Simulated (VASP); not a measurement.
The cost of calculations on CmRe

The system is a crystal of composition CmRe. A run at the r²SCAN level (4 atoms, 10×10×5 k mesh) took 60 min in VASP, with 1 MPI rank on an Intel Xeon.

Cell: 4 atoms, space group Pm-3m, edges of 3.438, 3.438 and 6.876 Å, angles of 90°, 20.32 Å³ per atom. Single point with populations, computed with VASP 6.6.1. Settings: plane waves to 800 eV with PAW (Cm, Re); a 10×10×5 k mesh; spin-polarised. r²SCAN took 60 min with 1 MPI rank on an Intel Xeon. Result: no gap, pressure −0.8 GPa.

The time of r²SCAN includes a first step with PBE, which took 29 min.

Another cell: 2 atoms, space group Pm-3m, edges of 3.603 Å, angles of 90°, 23.39 Å³ per atom. Single point with populations and fields on a grid, run with VASP 6.6.1. Settings: plane waves to 600 eV with PAW (Cm, Re); a 10×10×10 k mesh; spin-polarised. PBEsol took 5.7 min with 1 MPI rank on an Intel Xeon. Result: no gap, pressure −18.3 GPa, net moment 5.59 μB.

Each step of the r²SCAN run was launched with:
    mpirun -np 1 vasp_std > vasp.out

Times are wall-clock times, each measured once on a host shared with other jobs, which makes it rough. Some runs may not have reached the lowest state. Results belong to these settings; their convergence is not shown here.
